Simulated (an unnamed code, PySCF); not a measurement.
# How long does CCSD(T) take for C4H4Cl2O2?

C4H4Cl2O2 (SMILES O=C(Cl)CCC(=O)Cl) has 12 atoms, and is taken here as neutral and with spin multiplicity 1. A run at the CCSD(T)/def2-SVP level (140 basis functions) finished in 29 s in the unnamed code, on 4 threads of an Arm Neoverse V2.

Neighbour distances: C–Cl 1.80 Å, C–O 1.19 Å, C–C 1.51 to 1.53 Å, C–H 1.10 Å. Single points, computed with the unnamed code. Hardware for each run: 4 threads of an Arm Neoverse V2.

| Method | Basis | Energy (hartree) | Correlation energy (hartree) | HOMO–LUMO gap (eV) | Dipole (D) | Wall time | Notes |
| --- | --- | --- | --- | --- | --- | --- | --- |
| PBE0 | def2-SVPD (212 functions) | −1224.57704 | – | 7.45 | 3.96 | 6.6 s | also forces |
| MP2 | def2-TZVPP (326 functions) | −1224.16525 | −1.48272 | – | – | 9.0 s | 16 frozen orbitals |
| CCSD(T) | def2-SVP (140 functions) | −1223.26652 | −1.25677 | – | – | 29 s | 16 frozen orbitals |

No ratio to PBE0/def2-SVPD is drawn for MP2/def2-TZVPP or CCSD(T)/def2-SVP, since the runs differ in settings.

Another geometry was used too. Neighbour distances: C–Cl 1.76 Å, C–O 1.18 Å, C–C 1.50 to 1.53 Å, C–H 1.09 Å. NMR calculations with field gradients, computed with PySCF 2.14.0 (with in-house routines). Settings: pcSseg-1 (170 functions); density fitting.

| Method | Mean C shielding (ppm) | Mean H shielding (ppm) | HOMO–LUMO gap (eV) | Notes |
| --- | --- | --- | --- | --- |
| PW91 | 66.6 | 28.59 | 4.93 | also a triplet excitation |
| PBE0 | 72.9 | 28.72 | 7.60 |  |

Another geometry was used too. Neighbour distances: C–Cl 1.77 Å, C–O 1.18 Å, C–C 1.49 to 1.53 Å, C–H 1.09 Å. Single point, run with the unnamed code. Settings: def2-SVP (140 functions); no search from other starts. r²SCAN-D4 took 1.9 s on 4 threads of an Arm Neoverse V2. Result: energy −1224.96750 hartree.

The CCSD(T)/def2-SVP run was launched with `dft run input.yaml --threads 4 --pin off --max-ram 7830MiB --events-out events.jsonl --progress --plain --runs-dir runs`.

Each time is the wall time of a single run on a shared host, where other jobs can slow it. The unnamed code was a development build of December 2026, and later builds may differ in speed. Unless noted, its times include a search for a lower state from other starts. The results hold for the settings shown, and need not be converged.
